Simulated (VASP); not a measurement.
# Timings for In2Ga3As3: PBE and r²SCAN

The system is a crystal of composition In2Ga3As3. A run at the r²SCAN level (8 atoms, 8×8×4 k mesh) finished in 17 min in VASP, with 1 MPI rank on an AMD EPYC (Zen 5).

Cell: 8 atoms, space group P-4m2, edges of 4.092, 4.092 and 12.852 Å, angles of 90°, 26.89 Å³ per atom. Single points with forces and stress, run with VASP 6.6.1. Settings: an 8×8×4 k mesh; no spin polarisation.
- PBE (plane waves to 520 eV with PAW (As, Ga_d, In_d)): 7.5 min with 1 MPI rank on an AMD EPYC 9R45 (Zen 5); no gap, pressure 0.1 GPa, largest force 0.008 eV/Å
- r²SCAN (plane waves to 550 eV with PAW (As, Ga_d, In_d)): 17 min with 1 MPI rank on an AMD EPYC (Zen 5); no gap, pressure −2.1 GPa, largest force 0.101 eV/Å

No ratio is drawn from the two times, since the runs differ in hardware and settings. The time of r²SCAN includes a first step with PBE, which took 4.8 min.

Each step of the r²SCAN run was launched with `mpirun -np 1 vasp_std > vasp.out`.

Times are wall-clock times, each measured once on a shared host, where other jobs can slow it. Results belong to these settings; their convergence is not shown here.
